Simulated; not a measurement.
# MgVRu2 at 2 levels of theory: results, times and hardware

The system is a crystal of composition MgVRu2. A relaxation of cell and atoms at the r²SCAN level (4 atoms, 14×14×14 k mesh) took 92 s, on 1 thread of an Arm Neoverse V2.

Starting cell: 4 atoms, space group Fm-3m, edges of 4.300 Å, angles of 60°, 14.06 Å³ per atom. Relaxations of cell and atoms, computed with an electronic-structure code. Settings: a 14×14×14 k mesh; no spin polarisation.
- PBE (plane waves to 420 eV with PAW): 29 s on 1 thread of an Arm Neoverse V1; relaxed volume 14.08 Å³/atom, no gap
- r²SCAN (plane waves to 500 eV with PAW): 92 s on 1 thread of an Arm Neoverse V2; relaxed volume 13.78 Å³/atom, no gap

No ratio is drawn from the two times, since the runs differ in hardware and settings.

The r²SCAN run was launched with `dft run input.yaml --threads 1 --pin off --max-ram 2560MiB --backend cpu --events-out ev --progress --plain --runs-dir out`.

Each time is the wall time of a single run on a shared host, where other jobs can slow it. The program was a development build of December 2026, and later builds may differ in speed. Results belong to these settings; their convergence is not shown here.
